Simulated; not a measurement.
# In16SbAs15: results and run times by method

The system is a periodic cell of composition In16SbAs15. A run at the r²SCAN level (32 atoms, 4×4×4 k mesh) finished in 59 s, on 8 threads of an AMD EPYC 7R43 (Zen 3).

Cell: 32 atoms, space group I-43m, edges of 10.590 Å, angles of 109.5°, 28.57 Å³ per atom. Single points with forces, stress and bands on a path, computed with an electronic-structure code. Settings: a 4×4×4 k mesh; no spin polarisation.

| Method | Basis | Gap (eV) | Pressure (GPa) | Wall time | Hardware |
| --- | --- | --- | --- | --- | --- |
| PBEsol | PAW, 420 eV | none | 0.0 | 54 s | 8 threads, Arm Neoverse V2 |
| r²SCAN | PAW, 500 eV | 0.10 | 0.7 | 59 s | 8 threads, AMD EPYC 7R43 (Zen 3) |

No cost ratio is given, since the runs differ in hardware and settings.

The r²SCAN run was launched with `dft run input.yaml --threads 8 --pin off --max-ram 22528MiB --backend cpu --events-out ev --progress --plain --runs-dir out`.

Times are wall-clock times, each measured once on a shared host, where other jobs can slow it. The times of the program are those of a development build of December 2026. Gaps are read on the k mesh, which can miss the band edges. The results hold for the settings shown, and need not be converged.
